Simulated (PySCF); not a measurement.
What PBE0 and B3LYP cost for C5H8F3OP

C5H8F3OP (SMILES O=[PH]1CCCC1C(F)(F)F) has 18 atoms, and is taken here as neutral and with spin multiplicity 1. An NMR calculation at the B3LYP/pcSseg-1 level (217 basis functions) finished in 48 s in PySCF, on 1 thread of an Arm Neoverse V1. Every run below took under a minute.

Neighbour distances include: P–O 1.49 Å, C–P 1.83 to 1.87 Å, C–F 1.33 to 1.34 Å, C–C 1.51 to 1.54 Å. NMR calculations, computed with PySCF 2.14.0 (with in-house routines). Settings: pcSseg-1 (217 functions); density fitting. Each run used 1 thread of an Arm Neoverse V1.

Method  Mean C shielding (ppm)  Mean H shielding (ppm)  HOMO–LUMO gap (eV)  Wall time  Notes
B3LYP   125.2                   28.86                   8.03                48 s
PBE0    131.9                   28.59                   8.91                52 s       continuum solvent, chloroform; also field gradients

No ratio is drawn from the two times, since the runs differ in settings.

Times are wall-clock times, each measured once on a shared host, where other jobs can slow it. Results belong to these settings; their convergence is not shown here.
